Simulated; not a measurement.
# Timings for C4HO: r²SCAN, CCSD(T) and more

C4HO (SMILES O=C=C1[C-]=C1) has 6 atoms, and is taken here with a charge of −1 and with spin multiplicity 1. A run at the CCSD(T)/def2-SVPD level (111 basis functions) took 10 s, on 2 threads of an Arm Neoverse V1.

Neighbour distances: C–O 1.22 Å, C–C 1.27 to 1.63 Å, C–H 1.09 Å. Single points, run with an electronic-structure code. Hardware for each run: 2 threads of an Arm Neoverse V1.
- MP2 (def2-TZVPPD, 205 functions; 5 frozen orbitals): 4.5 s; energy −227.68011 hartree, correlation energy −0.84447 hartree
- CCSD(T) (def2-SVPD, 111 functions; 5 frozen orbitals): 10 s; energy −227.34757 hartree, correlation energy −0.76619 hartree

No ratio is drawn from the two times, since the runs differ in settings.

Another geometry was used too. Neighbour distances: C–O 1.22 Å, C–C 1.25 to 1.61 Å, C–H 1.08 Å. Single point, run with an electronic-structure code. Settings: def2-SVPD (111 functions); no search from other starts. r²SCAN-D4 took 1.7 s on 2 threads of an Arm Neoverse V1. Result: energy −227.82406 hartree.

The CCSD(T)/def2-SVPD run was launched with `dft run input.yaml --threads 2 --pin off --max-ram 4350MiB --events-out events.jsonl --progress --plain --runs-dir runs`.

Times are wall-clock times, each measured once on a shared host, where other jobs can slow it. The times of the program are those of a development build of December 2026. Unless noted, its times include a search for a lower state from other starts. Results belong to these settings; their convergence is not shown here.
